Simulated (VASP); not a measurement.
# The cost of calculations on Mo2CuS2

The system is a crystal of composition Mo2CuS2. A run at the r²SCAN level (10 atoms, 5×9×3 k mesh) took 33 min in VASP, with 1 MPI rank on an Intel Xeon (Emerald Rapids).

Cell: 10 atoms, space group P2_1/m, edges of 6.217, 3.040 and 8.935 Å, angles of 90°, 105.4° and 90°, 16.28 Å³ per atom. Single points with forces, stress and fields on a grid, run with VASP 6.6.1. Settings: no spin polarisation.

| Method | Basis | k mesh | Gap (eV) | Pressure (GPa) | Largest force (eV/Å) | Wall time | Hardware | Notes |
| --- | --- | --- | --- | --- | --- | --- | --- | --- |
| RPBE+U | PAW (Cu, Mo_sv, S), 600 eV | 3×6×2 | none | 14.0 | 2.152 | 3.1 min | 1 MPI rank, AMD EPYC 7R13 (Zen 3) | U = 2 eV on Cu |
| r²SCAN | PAW (Cu, Mo_sv, S), 660 eV | 5×9×3 | none | 9.5 | 2.207 | 33 min | 1 MPI rank, Intel Xeon (Emerald Rapids) |  |

No cost ratio is given, since the runs differ in hardware and settings. The forces show that the atoms are well away from equilibrium. The time of r²SCAN includes a first step with PBE, which took 8.8 min.

Each step of the r²SCAN run was launched with `mpirun -np 1 vasp_std > vasp.out`.

Each time is the wall time of a single run on a shared host, where other jobs can slow it. The results hold for the settings shown, and need not be converged.
